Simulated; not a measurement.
# The cost of calculations on WAl6

WAl6 has 7 atoms, and is taken here with a charge of +1 and with spin multiplicity 2. A run at the PBE0-D4/def2-TZVP level (262 basis functions) took 41 s, on 4 threads of an Arm Neoverse V1. Every run below took under a minute.

Neighbour distances: W–Al 2.46 Å. Single points, computed with an electronic-structure code. Settings: def2-TZVP (262 functions); unrestricted; no search from other starts; core potential. Each run used 4 threads of an Arm Neoverse V1.
- PBE-D4 (started from an earlier run): 16 s; energy −1520.77688 hartree
- r²SCAN-D4 (started from an earlier run): 34 s; energy −1521.36621 hartree
- PBE0-D4: 41 s; energy −1520.81719 hartree

No ratio to PBE-D4 is drawn for r²SCAN-D4 or PBE0-D4, because of different settings or a start from an earlier run. ⟨S²⟩ of the unrestricted determinant reaches 1.87, against 0.75 for a pure spin state.

The PBE0-D4 run was launched with `dft run in.yaml --threads 4 --pin off --events-out ev --progress --plain --max-ram 4787MiB`.

Each time is the wall time of a single run on a shared host, where other jobs can slow it. The program was a development build of December 2026, and later builds may differ in speed. The results hold for the settings shown, and need not be converged.
